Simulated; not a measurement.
# How long does PBE0 take for Au3H4?

Au3H4 has 7 atoms, and is taken here with a charge of +1 and with spin multiplicity 3, which need not be its ground state. A run at the PBE0-D4/def2-TZVP level (144 basis functions) finished in 3.9 s, on 4 threads of an Arm Neoverse V2.

Neighbour distances: Au–Au 2.66 Å, Au–H 1.59 to 1.84 Å. Single points, computed with an electronic-structure code. Settings: def2-TZVP (144 functions); unrestricted; no search from other starts; core potential. Each run used 4 threads of an Arm Neoverse V2.

| Method | Energy (hartree) | Wall time | Notes |
| --- | --- | --- | --- |
| PBE-D4 | −409.39706 | 2.6 s | started from an earlier run |
| r²SCAN-D4 | −409.45130 | 5.5 s | started from an earlier run |
| PBE0-D4 | −409.25144 | 3.9 s |  |

No ratio to PBE-D4 is drawn for r²SCAN-D4 or PBE0-D4, because of different settings or a start from an earlier run.

The PBE0-D4 run was launched with `dft run in.yaml --threads 4 --pin off --events-out ev --progress --plain --max-ram 3916MiB`.

Each time is the wall time of a single run on a shared host, where other jobs can slow it. The times of the program are those of a development build of December 2026. The results hold for the settings shown, and need not be converged.
